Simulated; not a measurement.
# The cost of calculations on InN4H8

InN4H8 has 13 atoms, and is taken here as neutral and with spin multiplicity 2. A run at the PBE0-D4/def2-TZVPD level (276 basis functions) took 17 s, on 4 threads of an Arm Neoverse V2. Every run below took under a minute.

Neighbour distances: In–N 2.15 Å, N–H 1.02 Å. Single points, computed with an electronic-structure code. Settings: def2-TZVPD (276 functions); unrestricted; no search from other starts; core potential. Each one ran with 4 threads of an Arm Neoverse V2.
- PBE-D4 (started from an earlier run): 6.0 s; energy −413.75462 hartree
- LC-ωPBE (started from an earlier run): 16 s; energy −413.87354 hartree
- PBE0-D4: 17 s; energy −413.73855 hartree

No ratio to PBE-D4 is drawn for LC-ωPBE or PBE0-D4, because of different settings or a start from an earlier run.

The PBE0-D4 run was launched with `dft run in.yaml --threads 4 --pin off --events-out ev --progress --plain --max-ram 4787MiB`.

Each time is the wall time of a single run on a shared host, where other jobs can slow it. The program was a development build of December 2026, and later builds may differ in speed. Results belong to these settings; their convergence is not shown here.
